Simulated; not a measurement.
What PBE and full CI cost for CLi

CLi has 2 atoms, and is taken here as neutral and with spin multiplicity 2. A run at the full CI/6-31++G** level (38 basis functions) needed 37 s, on 1 thread of an Arm Neoverse V2. Every run below took under a minute.

Neighbour distances: Li–C 2.01 Å. Single points, run with an electronic-structure code. Settings: 6-31++G** (38 functions). Each one ran with 1 thread of an Arm Neoverse V2.

Method    Energy (hartree)  Correlation energy (hartree)  Dipole (D)  Wall time  Notes
PBE       −45.32240         –                             –           8.0 s      unrestricted
r²SCAN    −45.37575         –                             6.57        15 s       unrestricted; also forces
HF        −45.14334         –                             –           0.36 s     unrestricted
B3LYP     −45.41065         –                             –           4.5 s      unrestricted
BHLYP     −45.38370         –                             –           3.9 s      unrestricted
HSE06     −45.32809         –                             –           7.0 s      unrestricted
B2PLYP    −45.34320         –                             –           4.3 s      2 frozen orbitals; unrestricted
RPA@PBE   −45.30139         −0.16803                      –           9.0 s      2 frozen orbitals; unrestricted
CCSD(T)   −45.21938         −0.11640                      –           3.1 s      2 frozen orbitals; restricted open-shell; also forces
CCSDT(Q)  −45.22175         −0.11876                      –           11 s       2 frozen orbitals; restricted open-shell
full CI   −45.22186         –                             –           37 s       2 frozen orbitals; restricted open-shell

No ratio to PBE is drawn for the higher levels, because of different settings or searches for a lower state. ⟨S²⟩ of the unrestricted determinant reaches 1.74, against 0.75 for a pure spin state. CCSDT(Q) lies 2.37 millihartree below CCSD(T). The T1 diagnostic reaches 0.046, so coupled cluster is less dependable here than usual.

Another geometry was used too. Neighbour distances: Li–C 2.28 Å. Single points, computed with an electronic-structure code. Each run used 1 thread of an Arm Neoverse V1.

Method               Basis                       Energy (hartree)  Wall time  Notes
PBE                  aug-cc-pVTZ (92 functions)  −45.32780         17 s       unrestricted
FIC-NEVPT4(SD)(3,4)  6-31G* (30 functions)       −45.20963         0.81 s     frozen core; restricted open-shell

No ratio is drawn from the two times, since the runs differ in settings. ⟨S²⟩ of the unrestricted determinant reaches 1.68, against 0.75 for a pure spin state.

The full CI/6-31++G** run was launched with:
    dft run in.yaml --threads 1 --pin off --events-out ev --progress --plain --max-ram 2393MiB

Times are wall-clock times, each measured once on a host shared with other jobs, which makes it rough. The program was a development build of December 2026, and later builds may differ in speed. Unless noted, its times include a search for a lower state from other starts. The results hold for the settings shown, and need not be converged.
